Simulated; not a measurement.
MoH2S2O2: results and run times by method

MoH2S2O2 (SMILES [OH][Mo]([OH])(=[S])=[S]) has 7 atoms, and is taken here as neutral and with spin multiplicity 1. A run at the CCSD(T)/def2-TZVPP level (230 basis functions) needed 2.7 min, on 4 threads of an Arm Neoverse V2.

Neighbour distances: Mo–S 2.10 Å, Mo–O 1.86 Å, O–H 0.96 Å. Single points, computed with an electronic-structure code. Settings: core potential. Hardware for each run: 4 threads of an Arm Neoverse V2.

Method      Basis                       Energy (hartree)  Correlation energy (hartree)  HOMO–LUMO gap (eV)  Dipole (D)  Wall time  Notes
BLYP-D4     def2-TZVPP (230 functions)  −1016.52282       –                             2.43                –           2.1 s
revPBE-D4   def2-TZVPP (230 functions)  −1016.42862       –                             2.47                –           2.0 s
B97M-V      def2-TZVPP (230 functions)  −1016.28261       –                             2.81                –           8.5 s
r²SCAN-D4   def2-TZVPP (230 functions)  −1016.45286       –                             2.72                2.08        5.0 s      also forces
HSE06-D4    def2-TZVPP (230 functions)  −1016.05058       –                             3.43                –           3.1 s
PBE0-D4     def2-TZVPP (230 functions)  −1016.07164       –                             4.19                –           2.6 s
r²SCAN0-D4  def2-TZVPP (230 functions)  −1016.33467       –                             4.36                –           4.8 s
B2PLYP      def2-TZVPP (230 functions)  −1016.10361       –                             –                   –           5.5 s      12 frozen orbitals
MP2         def2-QZVPP (395 functions)  −1015.27572       −1.57875                      –                   –           17 s       12 frozen orbitals
RPA@PBE     def2-TZVPP (230 functions)  −1015.66407       −2.08672                      –                   –           4.4 s      12 frozen orbitals
CCSD(T)     def2-TZVPP (230 functions)  −1015.14627       −1.48362                      –                   –           2.7 min    12 frozen orbitals

On like hardware and at like settings, B2PLYP/def2-TZVPP took about 2.6 times as long as BLYP-D4/def2-TZVPP, RPA@PBE/def2-TZVPP about 2.1 times and CCSD(T)/def2-TZVPP about 76 times. No ratio to BLYP-D4/def2-TZVPP is drawn for r²SCAN-D4/def2-TZVPP or MP2/def2-QZVPP, since the runs differ in settings.

The CCSD(T)/def2-TZVPP run was launched with:
    dft run in.yaml --threads 4 --pin off --events-out ev --progress --plain --max-ram 10444MiB

Times are wall-clock times, each measured once on a shared host, where other jobs can slow it. The times of the program are those of a development build of December 2026. Unless noted, its times include a search for a lower state from other starts. Results belong to these settings; their convergence is not shown here.
